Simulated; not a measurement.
SnGe2 at 3 levels of theory: results, times and hardware

SnGe2 has 3 atoms, and is taken here with a charge of −1 and with spin multiplicity 2. A run at the PBE0-D4/def2-TZVPD level (164 basis functions) needed 7.5 s, on 4 threads of an Arm Neoverse V1, building on an earlier run. Every run below took under ten seconds.

Neighbour distances: Sn–Ge 2.47 to 3.23 Å, Ge–Ge 2.29 Å. Single points, run with an electronic-structure code. Settings: def2-TZVPD (164 functions); unrestricted; no search from other starts; core potential; started from an earlier run. Hardware for each run: 4 threads of an Arm Neoverse V1.

Method     Energy (hartree)  Wall time
PBE-D4     −4367.76320       3.4 s
r²SCAN-D4  −4368.44012       8.5 s
PBE0-D4    −4367.86276       7.5 s

No ratio to PBE-D4 is drawn for r²SCAN-D4 or PBE0-D4, because of a start from an earlier run. The highest filled level lies above zero in at least one run, where the extra charge is then held only by the finite basis.

The PBE0-D4 run was launched with:
    dft run in.yaml --threads 4 --pin off --events-out ev --progress --plain --max-ram 3916MiB

Each time is the wall time of a single run on a host shared with other jobs, which makes it rough. The program was a development build of December 2026, and later builds may differ in speed. Results belong to these settings; their convergence is not shown here.
